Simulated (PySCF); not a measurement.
# C3HF3NSe: results and run times by method

C3HF3NSe (SMILES N#CC([Se-])C(F)(F)F) has 9 atoms, and is taken here with a charge of −1 and with spin multiplicity 1. An NMR calculation at the PBE0/pcSseg-1 level (165 basis functions) needed 28 s in PySCF, on 1 thread of an Intel Xeon Platinum 8259CL (Cascade Lake). Every run below took under five minutes.

Neighbour distances include: C–Se 1.98 Å, C–F 1.33 to 1.37 Å, C–N 1.15 Å, C–C 1.43 to 1.50 Å. NMR calculations, computed with PySCF 2.14.0 (with in-house routines). Settings: density fitting. Each run used 1 thread of an Intel Xeon Platinum 8259CL (Cascade Lake).

| Method | Basis | Mean C shielding (ppm) | Mean H shielding (ppm) | HOMO–LUMO gap (eV) | Wall time | Notes |
| --- | --- | --- | --- | --- | --- | --- |
| BP86 | pcSseg-1 (165 functions) | 83.2 | 27.05 | 2.97 | 36 s |  |
| OLYP | ANO-RCC-VDZP (130 functions) | 92.0 | 26.75 | 3.04 | 98 s | also field gradients and a triplet excitation |
| PBE0 | pcSseg-1 (165 functions) | 90.1 | 27.50 | 5.10 | 28 s | also field gradients |

No ratio to BP86/pcSseg-1 is drawn for PBE0/pcSseg-1, since the runs differ in settings.

Each time is the wall time of a single run on a host shared with other jobs, which makes it rough. Results belong to these settings; their convergence is not shown here.
